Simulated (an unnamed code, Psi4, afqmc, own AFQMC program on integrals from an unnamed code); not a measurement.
# GeNH3: results and run times by method

GeNH3 has 5 atoms, and is taken here as neutral and with spin multiplicity 3, which need not be its ground state. A run at the CCSD(T)/def2-QZVPP level (236 basis functions) needed 11 s in the unnamed code, on one NVIDIA H100 GPU and 1 thread of an AMD EPYC 7R13 (Zen 3).

Neighbour distances: Ge–N 1.85 Å, Ge–H 1.56 Å, N–H 1.01 Å. The geometry need not be a minimum. Single points, run with the unnamed code. Settings: unrestricted.

| Method | Basis | Energy (hartree) | Correlation energy (hartree) | Wall time | Hardware | Notes |
| --- | --- | --- | --- | --- | --- | --- |
| PBE | cc-pVDZ (56 functions) | −2133.06636 | – | 1.5 s | 1 thread, Arm Neoverse V1 |  |
| r²SCAN | cc-pVDZ (56 functions) | −2133.41156 | – | 1.5 s | 1 thread, Intel Xeon 6975P-C (Granite Rapids) |  |
| HF | cc-pVDZ (56 functions) | −2131.47460 | – | 1.3 s | 1 thread, Arm Neoverse V1 |  |
| B3LYP | cc-pVDZ (56 functions) | −2133.49763 | – | 2.4 s | 1 thread, Arm Neoverse V1 |  |
| CAM-B3LYP | cc-pVDZ (56 functions) | −2133.54050 | – | 2.6 s | 1 thread, Arm Neoverse V1 |  |
| ωB97X-V | cc-pVDZ (56 functions) | −2133.23182 | – | 9.0 s | 1 thread, Arm Neoverse V1 |  |
| B2PLYP | cc-pVDZ (56 functions) | −2132.97242 | – | 2.4 s | 1 thread, Arm Neoverse V1 | 15 frozen orbitals |
| MP2 | cc-pVDZ (56 functions) | −2131.71518 | −0.24058 | 0.87 s | 1 thread, Arm Neoverse V1 | 15 frozen orbitals |
| RPA@PBE | cc-pVDZ (56 functions) | −2131.86592 | −0.42417 | 3.2 s | 1 thread, Arm Neoverse V1 | 15 frozen orbitals |
| CCSD(T) | cc-pVDZ (56 functions) | −2131.74814 | −0.27354 | 6.0 s | 1 thread, Arm Neoverse V1 | 15 frozen orbitals; also forces |
| CCSD(T) | def2-QZVPP (236 functions) | −2131.93180 | −0.35343 | 11 s | 1 × NVIDIA H100 + 1 thread, AMD EPYC 7R13 (Zen 3) | 15 frozen orbitals |
| BCCD(T) | cc-pVDZ (56 functions) | −2131.74817 | −0.27356 | 2.7 s | 1 thread, Arm Neoverse V1 | 15 frozen orbitals |
| CCSDT(Q) | cc-pVDZ (56 functions) | −2131.74963 | −0.27502 | 36 s | 1 thread, Arm Neoverse V1 | 15 frozen orbitals |

No ratio to PBE/cc-pVDZ is drawn for the higher levels, because of different hardware or settings or searches for a lower state. CCSDT(Q)/cc-pVDZ lies 1.49 millihartree below CCSD(T)/cc-pVDZ.

The geometry is the same as above. Single points, run with afqmc (an in-house AFQMC program). Settings: cc-pVDZ (56 functions); unrestricted; 12 correlated electrons; integrals made beforehand.

| Method | Energy (hartree) | Hardware | Notes |
| --- | --- | --- | --- |
| AFQMC/HF | −2131.75146 | 1 thread, Intel Xeon 6975P-C (Granite Rapids) | phaseless, with the HF trial state; statistical error 3.00 millihartree |
| AFQMC/HF | −2131.74957 | 1 × NVIDIA H100 + 2 threads, AMD EPYC 7R13 (Zen 3) | phaseless, with the HF trial state; statistical error 0.99 millihartree |

Another geometry was used too. Neighbour distances: Ge–N 1.82 Å, Ge–H 1.60 Å, N–H 1.01 Å. Single points, computed with Psi4 1.11. Settings: def2-TZVP (97 functions); unrestricted. Each run used 1 thread of an Intel Xeon 6975P-C (Granite Rapids).

| Method | Energy (hartree) | Dipole (D) | Notes |
| --- | --- | --- | --- |
| PBE | −2133.09448 | 1.09 | also forces |
| r²SCAN | −2133.43956 | 1.05 |  |
| B3LYP | −2133.52691 | 0.97 | also forces |

No ratio to PBE is drawn for r²SCAN or B3LYP, since the runs differ in settings.

Another geometry was used too. Neighbour distances: Ge–N 1.86 Å, Ge–H 1.50 Å, N–H 0.97 to 1.13 Å. The geometry need not be a minimum. Single points, run with the unnamed code. Settings: cc-pVDZ (56 functions). Each run used 1 thread of an Arm Neoverse V1.

| Method | Energy (hartree) | Wall time | Notes |
| --- | --- | --- | --- |
| PBE | −2133.05663 | 1.4 s | unrestricted |
| SC-NEVPT2(6,6) | −2131.69803 | 14 s | frozen core; restricted open-shell; also forces |

No cost ratio is given, since the runs differ in settings.

The CCSD(T)/def2-QZVPP run was launched with `dft run in.yaml --threads 1 --pin off --events-out ev --progress --plain --max-ram 16896MiB --backend cuda --devices 0, --max-vram 18GiB`.

Each time is the wall time of a single run on a shared host, where other jobs can slow it. Other jobs may have used the GPU too. The unnamed code was a development build of December 2026, and later builds may differ in speed. Unless noted, its times include a search for a lower state from other starts. The results hold for the settings shown, and need not be converged.
